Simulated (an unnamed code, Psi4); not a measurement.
What CCSD(T) cost for SiN2H4F2

SiN2H4F2 (SMILES N[Si](N)(F)F) has 9 atoms, and is taken here as neutral and with spin multiplicity 1. A run at the CCSD(T)/def2-TZVPP level (222 basis functions) took 5.0 min in the unnamed code, on 4 threads of an AMD EPYC.

Neighbour distances: Si–F 1.59 Å, Si–N 1.68 Å, N–H 1.01 Å. Single points, run with the unnamed code. Each one ran with 4 threads of an AMD EPYC.

Method        Basis                       Energy (hartree)  Correlation energy (hartree)  HOMO–LUMO gap (eV)  Dipole (D)  Wall time  Notes
BLYP-D4       def2-TZVPP (222 functions)  −601.42414        –                             6.27                –           9.1 s
revPBE-D4     def2-TZVPP (222 functions)  −601.30790        –                             6.43                –           9.1 s
B97M-V        def2-TZVPP (222 functions)  −601.30272        –                             7.08                –           23 s
r²SCAN-D4     def2-TZVPP (222 functions)  −601.30347        –                             7.54                2.45        16 s       also forces
CAM-B3LYP-D4  def2-TZVPP (222 functions)  −601.39540        –                             11.06               –           15 s
HSE06-D4      def2-TZVPP (222 functions)  −601.01107        –                             8.05                –           14 s
PBE0-D4       def2-TZVPP (222 functions)  −601.03154        –                             8.82                –           12 s
B2PLYP        def2-TZVPP (222 functions)  −601.16324        –                             –                   –           22 s       9 frozen orbitals
MP2           def2-QZVPP (418 functions)  −600.58227        −1.12964                      –                   –           60 s       9 frozen orbitals
RPA@PBE       def2-TZVPP (222 functions)  −600.96472        −1.59574                      –                   –           19 s       9 frozen orbitals
CCSD(T)       def2-TZVPP (222 functions)  −600.51920        −1.09181                      –                   –           5.0 min    9 frozen orbitals

No ratio to BLYP-D4/def2-TZVPP is drawn for the higher levels, because of different settings or possibly different loads on the hosts.

Neighbour distances: Si–F 1.59 Å, Si–N 1.68 Å, N–H 1.01 Å. Single points, computed with Psi4 1.11. Settings: density fitting. Hardware for each run: 2 threads of an AMD EPYC 7R43 (Zen 3).

Method     Basis                       Energy (hartree)  Correlation energy (hartree)  HOMO–LUMO gap (eV)  Dipole (D)  Notes
PBE-D4     def2-TZVPP (222 functions)  −600.99485        –                             6.43                2.42
r²SCAN-D4  def2-TZVPP (222 functions)  −601.30357        –                             7.54                2.44
B3LYP-D4   def2-TZVPP (222 functions)  −601.50007        –                             8.17                2.46
MP2        def2-QZVPP (418 functions)  −600.58178        −1.12934                      –                   –           9 frozen orbitals; density fitting for correlation
CCSD(T)    def2-TZVPP (222 functions)  −600.51986        −1.09261                      –                   –           9 frozen orbitals; density fitting for correlation

No ratio to PBE-D4/def2-TZVPP is drawn for the higher levels, since the runs differ in settings.

The CCSD(T)/def2-TZVPP (unnamed code) run was launched with:
    dft run in.yaml --threads 4 --pin off --events-out ev --progress --plain --max-ram 10444MiB

Each time is the wall time of a single run on a shared host, where other jobs can slow it. The unnamed code was a development build of December 2026, and later builds may differ in speed. Unless noted, its times include a search for a lower state from other starts. The results hold for the settings shown, and need not be converged.
